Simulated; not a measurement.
PdAu3: results and run times by method

PdAu3 has 4 atoms, and is taken here with a charge of −1 and with spin multiplicity 1. A run at the PBE0-D4/def2-TZVPD level (169 basis functions) took 3.5 s, on 4 threads of an Arm Neoverse V2, building on an earlier run. Every run below took under ten seconds.

Neighbour distances: Au–Au 2.64 Å, Pd–Au 2.65 to 2.72 Å. Single points, computed with an electronic-structure code. Settings: def2-TZVPD (169 functions); no search from other starts; core potential; started from an earlier run. Each one ran with 4 threads of an Arm Neoverse V2.

Method     Energy (hartree)  HOMO–LUMO gap (eV)  Wall time
PBE-D4     −535.45124        0.56                2.2 s
r²SCAN-D4  −535.50839        0.75                5.5 s
PBE0-D4    −535.25537        2.11                3.5 s

No ratio to PBE-D4 is drawn for r²SCAN-D4 or PBE0-D4, because of a start from an earlier run.

The PBE0-D4 run was launched with:
    dft run in.yaml --threads 4 --pin off --events-out ev --progress --plain --max-ram 3916MiB

Times are wall-clock times, each measured once on a host shared with other jobs, which makes it rough. The program was a development build of December 2026, and later builds may differ in speed. Results belong to these settings; their convergence is not shown here.
